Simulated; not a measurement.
# The cost of calculations on AlHCl

AlHCl has 3 atoms, and is taken here with a charge of +1 and with spin multiplicity 3, which need not be its ground state. A run at the CCSD(T)/def2-QZVPP level (170 basis functions) needed 16 s, on 4 threads of an Arm Neoverse V1. Every run below took under a minute.

Neighbour distances: Al–Cl 2.20 Å, Al–H 1.82 Å. Single points, computed with an electronic-structure code.

| Method | Basis | Energy (hartree) | Correlation energy (hartree) | Wall time | Hardware | Notes |
| --- | --- | --- | --- | --- | --- | --- |
| LDA | cc-pVDZ (41 functions) | −700.29455 | – | 0.70 s | 1 thread, AMD EPYC 7R13 (Zen 3) | unrestricted |
| PBE | cc-pVDZ (41 functions) | −702.52978 | – | 1.4 s | 1 thread, AMD EPYC 7R13 (Zen 3) | unrestricted |
| r²SCAN | cc-pVDZ (41 functions) | −702.79981 | – | 2.0 s | 1 thread, AMD EPYC 7R13 (Zen 3) | unrestricted; also forces |
| HF | cc-pVDZ (41 functions) | −701.66373 | – | 0.36 s | 1 thread, AMD EPYC 7R13 (Zen 3) | unrestricted |
| B3LYP | cc-pVDZ (41 functions) | −702.88872 | – | 1.1 s | 1 thread, AMD EPYC 7R13 (Zen 3) | unrestricted |
| PBE0 | cc-pVDZ (41 functions) | −702.58773 | – | 1.3 s | 1 thread, AMD EPYC 7R13 (Zen 3) | unrestricted; also forces |
| ωB97M-V | cc-pVDZ (41 functions) | −702.80711 | – | 4.8 s | 1 thread, AMD EPYC 7R13 (Zen 3) | unrestricted; also forces |
| B2PLYP | cc-pVDZ (41 functions) | −702.58795 | – | 1.2 s | 1 thread, AMD EPYC 7R13 (Zen 3) | 10 frozen orbitals; unrestricted |
| RPA@PBE | cc-pVDZ (41 functions) | −701.95507 | −0.31109 | 2.0 s | 1 thread, AMD EPYC 7R13 (Zen 3) | 10 frozen orbitals; unrestricted |
| CCSD(T) | cc-pVDZ (41 functions) | −701.85477 | −0.19104 | 2.5 s | 1 thread, AMD EPYC 7R13 (Zen 3) | 10 frozen orbitals; unrestricted; also forces |
| CCSD(T) | def2-QZVPP (170 functions) | −701.98353 | −0.28201 | 16 s | 4 threads, Arm Neoverse V1 | 10 frozen orbitals; unrestricted |
| CCSDT(Q) | cc-pVDZ (41 functions) | −701.85620 | −0.19247 | 12 s | 1 thread, AMD EPYC 7R13 (Zen 3) | 10 frozen orbitals; unrestricted |
| CCSDTQ | 6-31G (28 functions) | −701.65874 | −0.07844 | 34 s | 1 × NVIDIA H100 + 2 threads, AMD EPYC 7R13 (Zen 3) | 10 frozen orbitals; unrestricted |
| full CI | 6-31G (28 functions) | −701.65870 | – | 18 s | 1 × NVIDIA H100 + 2 threads, AMD EPYC 7R13 (Zen 3) | 10 frozen orbitals; restricted open-shell |

No ratio to PBE/cc-pVDZ is drawn for the higher levels, because of different hardware or settings or searches for a lower state. CCSDT(Q)/cc-pVDZ lies 1.43 millihartree below CCSD(T)/cc-pVDZ.

The CCSD(T)/def2-QZVPP run was launched with `dft run in.yaml --threads 4 --pin off --events-out ev --progress --plain --max-ram 9574MiB`.

Times are wall-clock times, each measured once on a shared host, where other jobs can slow it. Other jobs may have used the GPU too. The program was a development build of December 2026, and later builds may differ in speed. Unless noted, its times include a search for a lower state from other starts. Results belong to these settings; their convergence is not shown here.
